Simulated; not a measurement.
# What r²SCAN and CCSD(T) cost for C4H2BrFS

C4H2BrFS (SMILES Fc1csc(Br)c1) has 9 atoms, and is taken here as neutral and with spin multiplicity 1. A run at the CCSD(T)/def2-SVP level (130 basis functions) took 72 s, on 2 threads of an Intel Xeon at 2.5 GHz (Skylake/Cascade Lake). Every run below took under five minutes.

Neighbour distances include: C–Br 1.88 Å, C–S 1.73 to 1.74 Å, C–F 1.33 Å, C–C 1.37 to 1.43 Å. Single points, computed with an electronic-structure code. Each run used 2 threads of an Intel Xeon at 2.5 GHz (Skylake/Cascade Lake).
- MP2 (def2-TZVPP, 273 functions; 19 frozen orbitals): 41 s; energy −3223.41498 hartree, correlation energy −1.32219 hartree
- CCSD(T) (def2-SVP, 130 functions; 19 frozen orbitals): 72 s; energy −3222.46605 hartree, correlation energy −1.12769 hartree

No ratio is drawn from the two times, since the runs differ in settings.

Another geometry was used too. Neighbour distances include: C–Br 1.87 Å, C–S 1.72 to 1.73 Å, C–F 1.34 Å, C–C 1.36 to 1.41 Å. Single point, run with an electronic-structure code. Settings: def2-SVP (130 functions); no search from other starts. r²SCAN-D4 took 4.8 s on 2 threads of an Intel Xeon at 2.7 GHz. Result: energy −3225.00382 hartree.

The CCSD(T)/def2-SVP run was launched with `dft run input.yaml --threads 2 --pin off --max-ram 5220MiB --events-out events.jsonl --progress --plain --runs-dir runs`.

Each time is the wall time of a single run on a shared host, where other jobs can slow it. The program was a development build of December 2026, and later builds may differ in speed. Unless noted, its times include a search for a lower state from other starts. The results hold for the settings shown, and need not be converged.
